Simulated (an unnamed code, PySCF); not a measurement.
# Si4NH10F: results and run times by method

Si4NH10F (SMILES F[SiH2][SiH2]N([SiH3])[SiH3]) has 16 atoms, and is taken here as neutral and with spin multiplicity 1. A run at the CCSD(T)/def2-SVP level (150 basis functions) needed 20 s in the unnamed code, on 4 threads of an Arm Neoverse V2.

Neighbour distances: Si–Si 2.30 Å, Si–F 1.62 Å, Si–N 1.74 to 1.75 Å, Si–H 1.46 to 1.47 Å. NMR calculations, computed with PySCF 2.14.0 (with in-house routines). Settings: density fitting. Each one ran with 1 thread of an Arm Neoverse V1.
- B97-D (def2-SVPD, 219 functions; continuum solvent, tetrahydrofuran): mean H shielding 26.86 ppm, HOMO–LUMO gap 4.30 eV
- PBE0 (pcSseg-1, 180 functions; also field gradients): mean H shielding 26.74 ppm, HOMO–LUMO gap 6.26 eV

Another geometry was used too. Neighbour distances: Si–Si 2.35 Å, Si–F 1.65 Å, Si–N 1.77 to 1.78 Å, Si–H 1.50 to 1.51 Å. Single points, run with the unnamed code. Hardware for each run: 4 threads of an Arm Neoverse V2.
- MP2 (def2-TZVPP, 370 functions; 22 frozen orbitals): 9.6 s; energy −1316.64059 hartree, correlation energy −0.96108 hartree
- CCSD(T) (def2-SVP, 150 functions; 22 frozen orbitals): 20 s; energy −1315.91995 hartree, correlation energy −0.85668 hartree

No ratio is drawn from the two times, since the runs differ in settings.

Neighbour distances: Si–Si 2.30 Å, Si–F 1.62 Å, Si–N 1.74 to 1.75 Å, Si–H 1.46 to 1.47 Å. Single point, run with the unnamed code. Settings: def2-SVP (150 functions); no search from other starts. r²SCAN-D4 took 2.1 s on 4 threads of an Arm Neoverse V2. Result: energy −1317.99960 hartree.

The CCSD(T)/def2-SVP run was launched with `dft run input.yaml --threads 4 --pin off --max-ram 7830MiB --events-out events.jsonl --progress --plain --runs-dir runs`.

Times are wall-clock times, each measured once on a shared host, where other jobs can slow it. The times of the unnamed code are those of a development build of December 2026. Unless noted, its times include a search for a lower state from other starts. The results hold for the settings shown, and need not be converged.
